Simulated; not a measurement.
C3H8OSi at 2 levels of theory: results, times and hardware

C3H8OSi (SMILES C=COC[SiH3]) has 13 atoms, and is taken here as neutral and with spin multiplicity 3, which need not be its ground state. A run at the LC-ωPBE/pcseg-2 level (266 basis functions) needed 7.0 s, on 4 threads of an Arm Neoverse V2. Every run below took under ten seconds.

Neighbour distances include: Si–C 1.89 Å, C–O 1.35 to 1.42 Å, C–C 1.33 Å, Si–H 1.48 to 1.49 Å. Single point with forces, run with an electronic-structure code. Settings: STO-3G (37 functions); restricted open-shell. PBEsol took 0.96 s on 4 threads of an Arm Neoverse V2. Result: energy −476.08678 hartree, dipole 1.82 D.

Another geometry was used too. Neighbour distances: C–O 1.68 to 1.77 Å, C–C 1.66 Å. No bond of normal length joins its 10 pieces, which come within 1.35 Å. The geometry need not be a minimum. Single point, run with an electronic-structure code. Settings: pcseg-2 (266 functions); unrestricted. LC-ωPBE took 7.0 s on 4 threads of an Arm Neoverse V2. Result: energy −483.14290 hartree.

The LC-ωPBE/pcseg-2 run was launched with:
    dft run in.yaml --threads 4 --pin off --events-out ev --progress --plain --max-ram 10444MiB

Times are wall-clock times, each measured once on a host shared with other jobs, which makes it rough. The times of the program are those of a development build of December 2026. Unless noted, its times include a search for a lower state from other starts. Results belong to these settings; their convergence is not shown here.
